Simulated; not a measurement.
# The cost of calculations on Re4S8

The system is a slab of composition Re4S8. A relaxation of the atoms and part of the cell at the r²SCAN level (12 atoms, 6×6×1 k mesh) needed 2.3 min, on 8 threads of an Intel Xeon 6975P-C (Granite Rapids). Every run below took under five minutes.

Starting cell: 12 atoms, edges of 6.406, 6.511 and 26.998 Å, angles of 90°, 90° and 61.2°. Relaxations of the atoms and part of the cell, computed with an electronic-structure code. Settings: a 6×6×1 k mesh; no spin polarisation. Each one ran with 8 threads of an Intel Xeon 6975P-C (Granite Rapids).
- PBE-D3(BJ) (plane waves to 420 eV with PAW (an earlier set)): 65 s; gap 1.45 eV
- PBEsol (plane waves to 420 eV with PAW (an earlier set)): 78 s; gap 1.47 eV
- r²SCAN (plane waves to 500 eV with PAW (an earlier set)): 2.3 min; gap 1.57 eV

No ratio to PBE-D3(BJ) is drawn for r²SCAN, since the runs differ in settings.

The r²SCAN run was launched with `dft run input.yaml --threads 8 --pin off --max-ram 30720MiB --backend cpu --events-out ev --progress --plain --runs-dir out`.

Each time is the wall time of a single run on a host shared with other jobs, which makes it rough. The program was a development build of December 2026, and later builds may differ in speed. Gaps lie between the cell's highest filled and lowest empty level on the k mesh. Results belong to these settings; their convergence is not shown here.
